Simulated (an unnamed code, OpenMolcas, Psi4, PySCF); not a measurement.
# C3H8O2: results and run times by method

C3H8O2 (SMILES COCOC) has 13 atoms, and is taken here as neutral and with spin multiplicity 1. A run at the CCSD(T)/def2-TZVPP level (267 basis functions) finished in 3.1 min in the unnamed code, on 4 threads of an Arm Neoverse V2.

Neighbour distances: C–O 1.39 to 1.41 Å, C–H 1.09 to 1.10 Å. Single points, run with the unnamed code.

| Method | Basis | Energy (hartree) | Correlation energy (hartree) | HOMO–LUMO gap (eV) | Dipole (D) | Wall time | Hardware | Notes |
| --- | --- | --- | --- | --- | --- | --- | --- | --- |
| LDA | def2-TZVPP (267 functions) | −267.46121 | – | 6.86 | – | 1.1 s | 4 threads, Arm Neoverse V2 |  |
| revPBE-D4 | def2-TZVPP (267 functions) | −269.60138 | – | 6.92 | – | 1.6 s | 4 threads, Arm Neoverse V2 |  |
| B97M-V | def2-TZVPP (267 functions) | −269.61588 | – | 7.54 | – | 7.5 s | 4 threads, Arm Neoverse V2 |  |
| r²SCAN-D4 | def2-TZVPP (267 functions) | −269.51403 | – | 7.98 | 0.23 | 3.6 s | 4 threads, Arm Neoverse V2 | also forces |
| HF | pcseg-2 (262 functions) | −268.05551 | – | 14.82 | 0.20 | 4.2 s | 1 thread, Arm Neoverse V2 | density fitting; also forces |
| CAM-B3LYP-D4 | def2-TZVPP (267 functions) | −269.55542 | – | 11.58 | – | 2.6 s | 4 threads, Arm Neoverse V2 |  |
| HSE06-D4 | def2-TZVPP (267 functions) | −269.34640 | – | 8.56 | – | 2.4 s | 4 threads, Arm Neoverse V2 |  |
| PBE0-D4 | def2-TZVPP (267 functions) | −269.36102 | – | 9.34 | – | 2.2 s | 4 threads, Arm Neoverse V2 |  |
| PBE-QIDH | def2-TZVPP (267 functions) | −269.31832 | – | – | – | 4.5 s | 4 threads, Arm Neoverse V2 | 5 frozen orbitals |
| MP2 | def2-QZVPP (525 functions) | −269.15189 | −1.07004 | – | – | 23 s | 4 threads, Arm Neoverse V2 | 5 frozen orbitals |
| RPA@PBE | def2-TZVPP (267 functions) | −269.62643 | −1.61490 | – | – | 4.8 s | 4 threads, Arm Neoverse V2 | 5 frozen orbitals |
| CCSD(T) | def2-TZVPP (267 functions) | −269.14572 | −1.07670 | – | – | 3.1 min | 4 threads, Arm Neoverse V2 | 5 frozen orbitals |

On like hardware and at like settings, PBE-QIDH/def2-TZVPP took about 4.2 times as long as LDA/def2-TZVPP, RPA@PBE/def2-TZVPP about 4.6 times and CCSD(T)/def2-TZVPP about 180 times. No ratio to LDA/def2-TZVPP is drawn for r²SCAN-D4/def2-TZVPP or MP2/def2-QZVPP, since the runs differ in settings.

The geometry is the same as above. Single points, computed with Psi4 1.11. Settings: cc-pVDZ (110 functions).

| Method | Energy (hartree) | Correlation energy (hartree) | HOMO–LUMO gap (eV) | Dipole (D) | Hardware | Notes |
| --- | --- | --- | --- | --- | --- | --- |
| PBE | −269.23026 | – | 7.13 | 0.24 | 1 thread, AMD EPYC 7R43 (Zen 3) |  |
| r²SCAN | −269.41153 | – | 8.17 | 0.24 | 1 thread, Intel Xeon 6975P-C (Granite Rapids) | also forces |
| HF | −267.97374 | – | 16.97 | 0.21 | 1 thread, AMD EPYC 9R14 (Zen 4) |  |
| B3LYP | −269.56205 | – | 9.05 | 0.23 | 1 thread, Intel Xeon Platinum 8488C (Sapphire Rapids) |  |
| DSD-PBEP86 | −269.01834 | – | – | – | 1 thread, Intel Xeon 6975P-C (Granite Rapids) | 5 frozen orbitals; density fitting for correlation |
| MP2 | −268.77197 | −0.79822 | – | – | 1 thread, AMD EPYC 9R14 (Zen 4) | 5 frozen orbitals |
| MP3 | −268.81269 | −0.83895 | – | – | 1 thread, Intel Xeon 6975P-C (Granite Rapids) | 5 frozen orbitals |
| CCSD | −268.82527 | −0.85153 | – | – | 1 thread, Intel Xeon Platinum 8259CL (Cascade Lake) | 5 frozen orbitals |

No ratio to PBE is drawn for the higher levels, since the runs differ in hardware and settings. MP2 gives 94 % of the correlation energy of CCSD.

The geometry is the same as above. Single points, computed with PySCF 2.14.0. Settings: cc-pVDZ (110 functions). Each run used 1 thread of an Intel Xeon at 2.7 GHz.

| Method | Energy (hartree) | Correlation energy (hartree) | HOMO–LUMO gap (eV) | Dipole (D) | Notes |
| --- | --- | --- | --- | --- | --- |
| PBE | −269.23026 | – | 7.13 | 0.24 |  |
| r²SCAN | −269.41151 | – | 8.17 | 0.24 |  |
| B3LYP | −269.56205 | – | 9.05 | 0.23 |  |
| B2PLYP | −269.28657 | – | – | – | 5 frozen orbitals |
| CCSD(T) | −268.84780 | −0.87406 | – | – | 5 frozen orbitals |

The geometry is the same as above. Single points, computed with OpenMolcas 26.06.

| Method | Basis | Energy (hartree) | Correlation energy (hartree) | HOMO–LUMO gap (eV) | Dipole (D) | Hardware | Notes |
| --- | --- | --- | --- | --- | --- | --- | --- |
| PBE | cc-pVDZ (110 functions) | −269.23026 | – | 7.13 | 0.24 | 1 thread, Arm Neoverse V2 | also forces |
| r²SCAN | cc-pVDZ (110 functions) | −269.41151 | – | 8.17 | 0.24 | 1 thread, Arm Neoverse V2 | also forces |
| HF | cc-pVDZ (110 functions) | −267.97374 | – | 16.97 | 0.21 | 1 thread, Arm Neoverse V2 | also forces |
| B3LYP | cc-pVDZ (110 functions) | −269.56205 | – | 9.05 | 0.23 | 1 thread, Arm Neoverse V2 | also forces |
| B2PLYP | cc-pVDZ (110 functions) | −269.28657 | – | – | – | 1 thread, Arm Neoverse V2 | 5 frozen orbitals |
| MP2 | cc-pVDZ (110 functions) | −268.77197 | −0.79822 | – | – | 1 thread, Arm Neoverse V2 | 5 frozen orbitals |
| CCSD(T) | ANO-S-VDZP (110 functions) | −268.89480 | −0.87640 | – | – | 1 thread, Arm Neoverse V1 | 5 frozen orbitals; Cholesky decomposition |

The CCSD(T)/def2-TZVPP run was launched with `dft run in.yaml --threads 4 --pin off --events-out ev --progress --plain --max-ram 10444MiB`.

Times are wall-clock times, each measured once on a host shared with other jobs, which makes it rough. The unnamed code was a development build of December 2026, and later builds may differ in speed. Unless noted, its times include a search for a lower state from other starts. The results hold for the settings shown, and need not be converged.
